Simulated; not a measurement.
# Timings for Ga32O49: PBE, HSE06 and more

The system is a supercell of composition Ga32O49 with a charge of +1 per cell. A run at the HSE06 level (81 atoms, 1×1×1 k mesh) took 1.8 min, on one NVIDIA H100 GPU and 4 threads of an AMD EPYC 7R13 (Zen 3), building on an earlier run. Every run below took under five minutes.

Cell: 81 atoms, edges of 10.798 Å, angles of 55.9°, 9.94 Å³ per atom. Single points with forces, computed with an electronic-structure code. Settings: a 1×1×1 k mesh; spin-polarised; total moment held. Each one ran with one NVIDIA H100 GPU and 4 threads of an AMD EPYC 7R13 (Zen 3).

| Method | Basis | Gap (eV) | Largest force (eV/Å) | Net moment (μB) | Wall time | Notes |
| --- | --- | --- | --- | --- | --- | --- |
| PBE | PAW (an earlier set), 420 eV | 0.66 | 0.032 | 1.00 | 13 s | started from an earlier run |
| r²SCAN | PAW (an earlier set), 500 eV | 1.04 | 0.546 | 1.00 | 25 s |  |
| HSE06 | PAW (an earlier set), 420 eV | 2.37 | 1.841 | 1.00 | 1.8 min | started from an earlier run; also populations, field gradients and analysis of states |

No ratio to PBE is drawn for r²SCAN or HSE06, since the runs differ in settings. The gap is 1.71 eV wider with HSE06 than with PBE. A busy host probably lengthened the run of r²SCAN.

Times are wall-clock times, each measured once on a shared host, where other jobs can slow it. Other jobs may have used the GPU too. The times of the program are those of a development build of December 2026. With spin, its times can include a search for a lower state. Gaps lie between the cell's highest filled and lowest empty level on the k mesh. The 1×1×1 mesh is coarse, and a denser one would cost more. The results hold for the settings shown, and need not be converged.
